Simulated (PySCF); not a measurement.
# What r²SCAN and TPSSh cost for C5H5F2Nd

C5H5F2Nd has 13 atoms, and is taken here as neutral and with spin multiplicity 1. A run at the TPSSh level (156 basis functions) took 29 s in PySCF, on 4 threads of an Arm Neoverse V1, building on an earlier run. Every run below took under a minute.

Neighbour distances: Nd–F 2.08 Å, Nd–C 2.75 to 2.77 Å, C–C 1.41 to 1.42 Å, C–H 1.09 Å. Single points with forces, run with PySCF 2.14.0. Settings: Nd lcecp-1-SVP with ECP49, C def2-SVP, H def2-SVP, F def2-SVP (156 functions); density fitting; 3 f electrons in the core, outside the multiplicity; started from an earlier run. Hardware for each run: 4 threads of an Arm Neoverse V1.
- r²SCAN: 25 s; energy −426.87549 hartree, HOMO–LUMO gap 3.83 eV, dipole 1.58 D
- TPSSh: 29 s; energy −427.07350 hartree, HOMO–LUMO gap 4.23 eV, dipole 1.70 D

No cost ratio is given, because of a start from an earlier run.

The TPSSh run was launched with `OMP_NUM_THREADS=4 python run.py`.

Times are wall-clock times, each measured once on a host shared with other jobs, which makes it rough. Results belong to these settings; their convergence is not shown here.
